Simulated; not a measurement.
What HF and r²SCAN cost for CH5NSSn

CH5NSSn (SMILES CN[S][SnH]) has 9 atoms, and is taken here as neutral and with spin multiplicity 1. A run at the r²SCAN-D4/def2-SVP level (97 basis functions) took 1.6 s, on 2 threads of an Arm Neoverse V2. Every run below took under ten seconds.

Neighbour distances include: Sn–S 2.43 Å, N–S 1.74 Å, C–N 1.45 Å, Sn–H 1.82 Å. Single points, run with an electronic-structure code. Hardware for each run: 2 threads of an Arm Neoverse V2.

Method     Basis                    Energy (hartree)  HOMO–LUMO gap (eV)  Wall time  Notes
r²SCAN-D4  def2-SVP (97 functions)  −708.13674        1.95                1.6 s      no search from other starts; core potential
HF         STO-3G (51 functions)    −6450.48873       –                   0.38 s

No ratio is drawn from the two times, since the runs differ in settings.

The r²SCAN-D4/def2-SVP run was launched with:
    dft run input.yaml --threads 2 --pin off --max-ram 5220MiB --events-out events.jsonl --progress --plain --runs-dir runs

Each time is the wall time of a single run on a host shared with other jobs, which makes it rough. The program was a development build of December 2026, and later builds may differ in speed. Unless noted, its times include a search for a lower state from other starts. Results belong to these settings; their convergence is not shown here.
